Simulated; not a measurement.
# Timings for CH2BCl: r²SCAN, PBE0 and more

CH2BCl has 5 atoms, and is taken here as neutral and with spin multiplicity 1. A geometry optimisation at the PBE0-D4/def2-TZVP level (111 basis functions) finished in 11 s, on 2 threads of an Arm Neoverse V2. Every run below took under a minute.

Neighbour distances: C–Cl 1.81 Å, B–Cl 1.84 Å, B–C 1.54 Å, C–H 1.09 Å. Single points, run with an electronic-structure code. Each run used 1 thread of an Arm Neoverse V2.
- r²SCAN-D4 (def2-SVP, 56 functions; no search from other starts): 1.0 s; energy −523.93577 hartree
- HF (STO-3G, 21 functions): 0.08 s; energy −517.30624 hartree

No cost ratio is given, since the runs differ in settings.

Neighbour distances at the start: C–Cl 1.83 Å, B–Cl 2.32 Å, B–C 1.58 Å, C–H 1.11 Å. Geometry optimisation, computed with an electronic-structure code. Settings: def2-TZVP (111 functions). PBE0-D4 took 11 s on 2 threads of an Arm Neoverse V2. Result: energy −524.02513 hartree, dipole 3.10 D.

The PBE0-D4/def2-TZVP run was launched with `dft run in.yaml --threads 2 --pin off --events-out ev --progress --plain --max-ram 4352MiB`.

Each time is the wall time of a single run on a host shared with other jobs, which makes it rough. The program was a development build of December 2026, and later builds may differ in speed. Unless noted, its times include a search for a lower state from other starts. Results belong to these settings; their convergence is not shown here.
